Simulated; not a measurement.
# B4H at 3 levels of theory: results, times and hardware

B4H has 5 atoms, and is taken here as neutral and with spin multiplicity 2. A run at the PBE0-D4/def2-TZVP level (130 basis functions) needed 1.2 s, on 4 threads of an Arm Neoverse V1, building on an earlier run. Every run below took under ten seconds.

Neighbour distances: B–B 1.55 to 1.86 Å, B–H 1.19 Å. Single points, computed with an electronic-structure code. Settings: def2-TZVP (130 functions); unrestricted; no search from other starts; started from an earlier run. Each run used 4 threads of an Arm Neoverse V1.

| Method | Energy (hartree) | Wall time |
| --- | --- | --- |
| PBE-D4 | −99.63919 | 1.1 s |
| r²SCAN-D4 | −99.73065 | 2.0 s |
| PBE0-D4 | −99.65207 | 1.2 s |

No ratio to PBE-D4 is drawn for r²SCAN-D4 or PBE0-D4, because of a start from an earlier run.

The PBE0-D4 run was launched with `dft run in.yaml --threads 4 --pin off --events-out ev --progress --plain --max-ram 3916MiB`.

Each time is the wall time of a single run on a host shared with other jobs, which makes it rough. The program was a development build of December 2026, and later builds may differ in speed. Results belong to these settings; their convergence is not shown here.
